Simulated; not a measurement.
# C3H8Se at 11 levels of theory: results, times and hardware

C3H8Se (SMILES CC[Se]C) has 12 atoms, and is taken here as neutral and with spin multiplicity 1. A run at the CCSD(T)/def2-TZVPP level (253 basis functions) needed 4.0 min, on 4 threads of an Arm Neoverse V1.

Neighbour distances: C–Se 1.94 to 1.95 Å, C–C 1.51 Å, C–H 1.09 Å. Single points, computed with an electronic-structure code. Each one ran with 4 threads of an Arm Neoverse V1.

| Method | Basis | Energy (hartree) | Correlation energy (hartree) | HOMO–LUMO gap (eV) | Dipole (D) | Wall time | Notes |
| --- | --- | --- | --- | --- | --- | --- | --- |
| BLYP-D4 | def2-TZVPP (253 functions) | −2520.70846 | – | 4.24 | – | 2.1 s |  |
| revPBE-D4 | def2-TZVPP (253 functions) | −2520.52219 | – | 4.35 | – | 2.2 s |  |
| B97M-V | def2-TZVPP (253 functions) | −2520.29594 | – | 4.86 | – | 11 s |  |
| r²SCAN-D4 | def2-TZVPP (253 functions) | −2520.64432 | – | 4.85 | 1.63 | 5.5 s | also forces |
| BHLYP-D4 | def2-TZVPP (253 functions) | −2520.64810 | – | 8.19 | – | 3.7 s |  |
| HSE06-D4 | def2-TZVPP (253 functions) | −2520.29950 | – | 5.57 | – | 3.5 s |  |
| PBE0-D4 | def2-TZVPP (253 functions) | −2520.30480 | – | 6.34 | – | 3.3 s |  |
| B2PLYP | def2-TZVPP (253 functions) | −2520.23426 | – | – | – | 6.5 s | 12 frozen orbitals |
| MP2 | def2-QZVPP (500 functions) | −2519.34874 | −1.14869 | – | – | 30 s | 12 frozen orbitals |
| RPA@PBE | def2-TZVPP (253 functions) | −2519.43261 | −1.33171 | – | – | 5.5 s | 12 frozen orbitals |
| CCSD(T) | def2-TZVPP (253 functions) | −2519.03360 | −0.88675 | – | – | 4.0 min | 12 frozen orbitals |

At the same numerical settings on the same kind of machine, B2PLYP/def2-TZVPP took about 3.1 times as long as BLYP-D4/def2-TZVPP, RPA@PBE/def2-TZVPP about 2.6 times and CCSD(T)/def2-TZVPP about 110 times. No ratio to BLYP-D4/def2-TZVPP is drawn for r²SCAN-D4/def2-TZVPP or MP2/def2-QZVPP, since the runs differ in settings.

The CCSD(T)/def2-TZVPP run was launched with `dft run in.yaml --threads 4 --pin off --events-out ev --progress --plain --max-ram 10444MiB`.

Each time is the wall time of a single run on a host shared with other jobs, which makes it rough. The times of the program are those of a development build of December 2026. Unless noted, its times include a search for a lower state from other starts. Results belong to these settings; their convergence is not shown here.
